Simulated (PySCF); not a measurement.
# What B97-2 and B3LYP cost for C5H9Cl

C5H9Cl (SMILES ClCCC1CC1) has 15 atoms, and is taken here as neutral and with spin multiplicity 1. A run at the B3LYP/def2-SVP level (133 basis functions) needed 6.0 s in PySCF, on 1 thread of an Arm Neoverse V1. Every run below took under a minute.

Neighbour distances: C–Cl 1.79 Å, C–C 1.50 to 1.52 Å, C–H 1.08 to 1.09 Å. NMR calculation, computed with PySCF 2.14.0 (with in-house routines). Settings: pcSseg-1 (154 functions); density fitting; continuum solvent, chloroform. B97-2 took 15 s on 1 thread of an Arm Neoverse V1. Result: mean C shielding 162.8 ppm, mean H shielding 30.31 ppm, HOMO–LUMO gap 8.83 eV.

The geometry is the same as above. Single point, computed with PySCF 2.14.0 (with in-house routines). Settings: def2-SVP (133 functions); density fitting; continuum solvent, chloroform. B3LYP took 6.0 s on 1 thread of an Arm Neoverse V1. Result: energy −655.85188 hartree, HOMO–LUMO gap 9.02 eV, dipole 2.10 D.

Times are wall-clock times, each measured once on a host shared with other jobs, which makes it rough. Results belong to these settings; their convergence is not shown here.
